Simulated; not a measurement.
# The cost of calculations on GeNH2SF

GeNH2SF (SMILES [NH2][Ge]([F])=[S]) has 6 atoms, and is taken here as neutral and with spin multiplicity 1. A run at the CCSD(T)/def2-TZVP level (159 basis functions) took 61 s, on 2 threads of an Arm Neoverse V1. Every run below took under five minutes.

Neighbour distances: Ge–S 2.04 Å, Ge–F 1.74 Å, Ge–N 1.80 Å, N–H 1.01 Å. Single points, computed with an electronic-structure code. Hardware for each run: 2 threads of an Arm Neoverse V1.

| Method | Basis | Energy (hartree) | Correlation energy (hartree) | HOMO–LUMO gap (eV) | Dipole (D) | Wall time | Notes |
| --- | --- | --- | --- | --- | --- | --- | --- |
| PBE0 | def2-TZVPD (195 functions) | −2630.59323 | – | 5.63 | 3.86 | 7.5 s | also forces |
| CCSD(T) | def2-TZVP (159 functions) | −2629.01891 | −0.91356 | – | – | 61 s | 16 frozen orbitals |

No cost ratio is given, since the runs differ in settings.

Another geometry was used too. Neighbour distances: Ge–S 2.05 Å, Ge–F 1.78 Å, Ge–N 1.78 Å, N–H 1.01 Å. Single point, run with an electronic-structure code. Settings: def2-SVP (88 functions); no search from other starts. r²SCAN-D4 took 1.6 s on 2 threads of an Arm Neoverse V1. Result: energy −2630.45169 hartree.

The CCSD(T)/def2-TZVP run was launched with `dft run input.yaml --threads 2 --pin off --max-ram 4350MiB --events-out events.jsonl --progress --plain --runs-dir runs`.

Times are wall-clock times, each measured once on a host shared with other jobs, which makes it rough. The program was a development build of December 2026, and later builds may differ in speed. Unless noted, its times include a search for a lower state from other starts. The results hold for the settings shown, and need not be converged.
